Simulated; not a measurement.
# The cost of calculations on Si8H15

Si8H15 has 23 atoms, and is taken here with a charge of +1 and with spin multiplicity 3, which need not be its ground state. A run at the B3LYP-D4/def2-TZVP level (386 basis functions) needed 73 s, on 4 threads of an Arm Neoverse V2, building on an earlier run.

Neighbour distances: Si–Si 2.34 to 2.36 Å, Si–H 1.51 Å. Single points, run with an electronic-structure code. Settings: def2-TZVP (386 functions); unrestricted; no search from other starts. Hardware for each run: 4 threads of an Arm Neoverse V2.

| Method | Energy (hartree) | Wall time | Notes |
| --- | --- | --- | --- |
| PBE-D4 | −2323.49992 | 49 s | started from an earlier run |
| B3LYP-D4 | −2324.88825 | 73 s | started from an earlier run |
| PBE0-D4 | −2323.72053 | 1.8 min |  |

No ratio to PBE-D4 is drawn for B3LYP-D4 or PBE0-D4, because of different settings or a start from an earlier run.

The B3LYP-D4 run was launched with `dft run in.yaml --threads 4 --pin off --events-out ev --progress --plain --max-ram 6963MiB`.

Each time is the wall time of a single run on a shared host, where other jobs can slow it. The times of the program are those of a development build of December 2026. The results hold for the settings shown, and need not be converged.
